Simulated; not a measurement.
# What PBE and CCSD(T) cost for BGeH4Cl

BGeH4Cl (SMILES Cl[BH][GeH3]) has 7 atoms, and is taken here as neutral and with spin multiplicity 3, which need not be its ground state. A run at the CCSD(T)/def2-SVP level (84 basis functions) finished in 54 s, on 1 thread of an Arm Neoverse V2.

Neighbour distances: B–Ge 2.07 Å, B–Cl 1.74 Å, Ge–H 1.54 Å, B–H 1.19 Å. Single points, computed with an electronic-structure code. Settings: def2-SVP (84 functions); unrestricted. Each run used 1 thread of an Arm Neoverse V2.

| Method | Energy (hartree) | Correlation energy (hartree) | Wall time | Notes |
| --- | --- | --- | --- | --- |
| PBE | −2563.36053 | – | 8.7 s |  |
| revPBE | −2563.66553 | – | 8.7 s |  |
| r²SCAN | −2563.86519 | – | 21 s |  |
| HF | −2561.32774 | – | 3.9 s |  |
| B3LYP | −2563.97609 | – | 14 s |  |
| PBE0 | −2563.46024 | – | 12 s |  |
| ωB97M-V | −2563.73565 | – | 2.0 min |  |
| B2PLYP | −2563.33953 | – | 16 s | 15 frozen orbitals |
| MP2 | −2561.77384 | −0.44610 | 3.6 s | 15 frozen orbitals |
| RPA@PBE | −2562.04357 | −0.76018 | 20 s | 15 frozen orbitals |
| CCSD(T) | −2561.82620 | −0.49846 | 54 s | 15 frozen orbitals |

No ratio to PBE is drawn for the higher levels, because of different settings or searches for a lower state. MP2 gives 89 % of the correlation energy of CCSD(T).

The CCSD(T) run was launched with `dft run in.yaml --threads 1 --pin off --max-ram 2610MiB --events-out events.jsonl --progress --plain --runs-dir runs`.

Times are wall-clock times, each measured once on a host shared with other jobs, which makes it rough. The times of the program are those of a development build of December 2026. Unless noted, its times include a search for a lower state from other starts. The results hold for the settings shown, and need not be converged.
